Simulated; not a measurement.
# Timings for SnPH2O: HF and r²SCAN

SnPH2O has 5 atoms, and is taken here with a charge of +1 and with spin multiplicity 3, which need not be its ground state. A run at the r²SCAN-D4/def2-SVP level (68 basis functions) took 7.2 s, on 1 thread of an Intel Xeon at 2.5 GHz (Skylake/Cascade Lake). Every run below took under a minute.

Neighbour distances: Sn–P 2.47 Å, O–H 0.96 Å. No bond of normal length joins H2O and SnP, which come within 2.58 Å. Single points, computed with an electronic-structure code. Settings: unrestricted. Each one ran with 1 thread of an Intel Xeon at 2.5 GHz (Skylake/Cascade Lake).

| Method | Basis | Energy (hartree) | Wall time | Notes |
| --- | --- | --- | --- | --- |
| r²SCAN-D4 | def2-SVP (68 functions) | −631.62566 | 7.2 s | no search from other starts; core potential |
| HF | STO-3G (43 functions) | −6375.02437 | 21 s |  |

No ratio is drawn from the two times, since the runs differ in settings. ⟨S²⟩ of the unrestricted determinant reaches 2.41, against 2.00 for a pure spin state. A busy host probably lengthened the run of HF/STO-3G.

The r²SCAN-D4/def2-SVP run was launched with `dft run input.yaml --threads 1 --pin off --max-ram 2610MiB --events-out events.jsonl --progress --plain --runs-dir runs`.

Each time is the wall time of a single run on a host shared with other jobs, which makes it rough. The program was a development build of December 2026, and later builds may differ in speed. Unless noted, its times include a search for a lower state from other starts. Results belong to these settings; their convergence is not shown here.
